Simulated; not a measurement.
# What r²SCAN and PBE0 cost for InNH5O

InNH5O (SMILES [NH2][InH2-][OH]) has 8 atoms, and is taken here with a charge of −1 and with spin multiplicity 3, which need not be its ground state. A run at the PBE0/def2-TZVPD level (178 basis functions) finished in 13 s, on 2 threads of an Arm Neoverse V1. Every run below took under a minute.

Neighbour distances include: In–O 2.13 Å, In–N 2.15 Å, In–H 1.77 to 1.78 Å, O–H 0.96 Å. Single point, run with an electronic-structure code. Settings: def2-TZVPD (178 functions); unrestricted; core potential. PBE0 took 13 s on 2 threads of an Arm Neoverse V1. Result: energy −322.93614 hartree.

Another geometry was used too. Neighbour distances include: In–O 2.06 Å, In–N 2.09 Å, In–H 1.72 to 1.73 Å, O–H 0.96 Å. Single point, run with an electronic-structure code. Settings: def2-SVPD (115 functions); unrestricted; no search from other starts; core potential. r²SCAN-D4 took 5.4 s on 2 threads of an Arm Neoverse V1. Result: energy −322.90181 hartree.

The PBE0/def2-TZVPD run was launched with `dft run input.yaml --threads 2 --pin off --max-ram 4350MiB --events-out events.jsonl --progress --plain --runs-dir runs`.

Times are wall-clock times, each measured once on a shared host, where other jobs can slow it. The program was a development build of December 2026, and later builds may differ in speed. Unless noted, its times include a search for a lower state from other starts. The results hold for the settings shown, and need not be converged.
